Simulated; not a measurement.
PtSe2: results and run times by method

PtSe2 has 3 atoms, and is taken here with a charge of −1 and with spin multiplicity 2. A run at the PBE0-D4/def2-TZVPD level (157 basis functions) finished in 30 s, on 4 threads of an Arm Neoverse V2, building on an earlier run. Every run below took under a minute.

Neighbour distances: Pt–Se 2.19 Å. Single points, run with an electronic-structure code. Settings: def2-TZVPD (157 functions); unrestricted; no search from other starts; core potential; started from an earlier run. Each run used 4 threads of an Arm Neoverse V2.

Method     Energy (hartree)  Wall time
PBE-D4     −4921.94170       8.0 s
r²SCAN-D4  −4922.63577       21 s
PBE0-D4    −4922.01755       30 s

No ratio to PBE-D4 is drawn for r²SCAN-D4 or PBE0-D4, because of a start from an earlier run.

The PBE0-D4 run was launched with:
    dft run in.yaml --threads 4 --pin off --events-out ev --progress --plain --max-ram 3916MiB

Times are wall-clock times, each measured once on a shared host, where other jobs can slow it. The program was a development build of December 2026, and later builds may differ in speed. The results hold for the settings shown, and need not be converged.
